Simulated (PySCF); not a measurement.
# How long does B3LYP take for C3H2NO?

C3H2NO (SMILES [c-]1cnco1) has 7 atoms, and is taken here with a charge of −1 and with spin multiplicity 1. A run at the B3LYP-D3(BJ)/ma-def2-TZVP level (187 basis functions) needed 6.2 s in PySCF, on 1 thread of an Arm Neoverse V1. Every run below took under a minute.

Neighbour distances: C–O 1.34 to 1.42 Å, C–N 1.29 to 1.39 Å, C–C 1.39 Å, C–H 1.09 Å. Single points, run with PySCF 2.14.0 (with in-house routines). Settings: ma-def2-TZVP (187 functions); density fitting. Each one ran with 1 thread of an Arm Neoverse V1.

| Method | Energy (hartree) | HOMO–LUMO gap (eV) | Wall time |
| --- | --- | --- | --- |
| BLYP-D3(BJ) | −245.49959 | 2.39 | 14 s |
| OPBE | −245.43560 | 2.17 | 15 s |
| B3LYP-D3(BJ) | −245.55829 | 3.75 | 6.2 s |
| HSE06 | −245.28856 | 3.49 | 15 s |
| PBE0-D3(BJ) | −245.27115 | 4.12 | 5.8 s |

At the same numerical settings on the same kind of machine, PBE0-D3(BJ) took about 0.42 times as long as BLYP-D3(BJ). A ratio under one can come from fewer iterations or a quieter host. The highest filled level lies above zero in at least one run, where the extra charge is then held only by the finite basis.

Each time is the wall time of a single run on a host shared with other jobs, which makes it rough. Results belong to these settings; their convergence is not shown here.
